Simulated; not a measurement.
# Timings for OsZn3: PBE and r²SCAN

The system is a crystal of composition OsZn3. A relaxation of cell and atoms at the r²SCAN level (4 atoms, 6×6×6 k mesh) needed 25 s, on 1 thread of a virtual AMD Turin (Zen 5). Every run below took under a minute.

Starting cell: 4 atoms, space group Fm-3m, edges of 4.408 Å, angles of 60°, 15.14 Å³ per atom. Relaxations of cell and atoms, computed with an electronic-structure code. Settings: a 6×6×6 k mesh; no spin polarisation.
- PBE (plane waves to 420 eV with PAW): 11 s on 1 thread of an Arm Neoverse V1; relaxed volume 14.13 Å³/atom, no gap
- r²SCAN (plane waves to 500 eV with PAW): 25 s on 1 thread of a virtual AMD Turin (Zen 5); relaxed volume 13.63 Å³/atom, no gap

No ratio is drawn from the two times, since the runs differ in hardware and settings.

The r²SCAN run was launched with `dft run input.yaml --threads 1 --pin off --max-ram 3072MiB --backend cpu --events-out ev --progress --plain --runs-dir out`.

Each time is the wall time of a single run on a host shared with other jobs, which makes it rough. The program was a development build of December 2026, and later builds may differ in speed. The results hold for the settings shown, and need not be converged.
